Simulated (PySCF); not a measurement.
# What r²SCAN and B3LYP cost for C3H11O4Tm

C3H11O4Tm has 19 atoms, and is taken here as neutral and with spin multiplicity 1. A run at the B3LYP level (186 basis functions) finished in 16 s in PySCF, on 4 threads of an Intel Xeon Platinum 8488C (Sapphire Rapids), building on an earlier run.

Neighbour distances: Tm–O 2.03 to 2.39 Å, C–O 1.37 Å, O–H 0.97 Å, C–H 1.11 Å. Single points with forces, run with PySCF 2.14.0. Settings: Tm lcecp-1-SVP with ECP58, O def2-SVP, C def2-SVP, H def2-SVP (186 functions); density fitting; 12 f electrons in the core, outside the multiplicity; started from an earlier run. Each run used 4 threads of an Intel Xeon Platinum 8488C (Sapphire Rapids).

| Method | Energy (hartree) | HOMO–LUMO gap (eV) | Dipole (D) | Wall time |
| --- | --- | --- | --- | --- |
| r²SCAN | −460.31894 | 4.59 | 4.44 | 24 s |
| B3LYP | −460.55782 | 5.38 | 4.46 | 16 s |

No cost ratio is given, because of a start from an earlier run.

The B3LYP run was launched with `OMP_NUM_THREADS=4 python run.py`.

Each time is the wall time of a single run on a host shared with other jobs, which makes it rough. Results belong to these settings; their convergence is not shown here.
